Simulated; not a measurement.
# The cost of calculations on C4H5NOS2

C4H5NOS2 (SMILES CS(=O)c1cscn1) has 13 atoms, and is taken here as neutral and with spin multiplicity 1. A run at the CCSD(T)/def2-SVP level (145 basis functions) needed 39 s, on 4 threads of an Arm Neoverse V1.

Neighbour distances include: S–O 1.52 Å, C–S 1.73 to 1.85 Å, C–N 1.31 to 1.37 Å, C–C 1.38 Å. Single points, computed with an electronic-structure code. Each run used 4 threads of an Arm Neoverse V1.

| Method | Basis | Energy (hartree) | Correlation energy (hartree) | Wall time | Notes |
| --- | --- | --- | --- | --- | --- |
| MP2 | def2-TZVPP (340 functions) | −1080.26092 | −1.44333 | 14 s | 16 frozen orbitals |
| CCSD(T) | def2-SVP (145 functions) | −1079.42860 | −1.24849 | 39 s | 16 frozen orbitals |

No cost ratio is given, since the runs differ in settings.

Another geometry was used too. Neighbour distances include: S–O 1.46 Å, C–S 1.72 to 1.85 Å, C–N 1.28 to 1.36 Å, C–C 1.36 Å. Single point, run with an electronic-structure code. Settings: def2-SVP (145 functions); no search from other starts. r²SCAN-D4 took 2.3 s on 4 threads of an Arm Neoverse V1. Result: energy −1081.05833 hartree.

The CCSD(T)/def2-SVP run was launched with `dft run input.yaml --threads 4 --pin off --max-ram 7830MiB --events-out events.jsonl --progress --plain --runs-dir runs`.

Times are wall-clock times, each measured once on a host shared with other jobs, which makes it rough. The program was a development build of December 2026, and later builds may differ in speed. Unless noted, its times include a search for a lower state from other starts. The results hold for the settings shown, and need not be converged.
